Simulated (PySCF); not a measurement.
How long does PBE0 take for C2H4N2OSi?

C2H4N2OSi (SMILES [SiH3]c1nnco1) has 10 atoms, and is taken here as neutral and with spin multiplicity 1. An NMR calculation at the PBE0/pcSseg-1 level (129 basis functions) took 14 s in PySCF, on 1 thread of an Arm Neoverse V1.

Neighbour distances include: Si–C 1.93 Å, C–O 1.37 to 1.39 Å, N–N 1.37 Å, C–N 1.24 to 1.29 Å. TDDFT calculation with polarisability and fields on a grid, run with PySCF 2.14.0 (with in-house routines). Settings: def2-SVPD (159 functions); density fitting. CAM-B3LYP (5 singlets and 2 triplets) took 19 s on 1 thread of an Arm Neoverse V1. Result: lowest singlet excitation 5.52 eV, HOMO–LUMO gap 9.50 eV.

The geometry is the same as above. NMR calculation with field gradients and fields on a grid, run with PySCF 2.14.0 (with in-house routines). Settings: pcSseg-1 (129 functions); density fitting. PBE0 took 14 s on 1 thread of an Arm Neoverse V1. Result: mean C shielding 19.1 ppm, mean H shielding 23.76 ppm, HOMO–LUMO gap 7.03 eV.

Each time is the wall time of a single run on a host shared with other jobs, which makes it rough. Results belong to these settings; their convergence is not shown here.
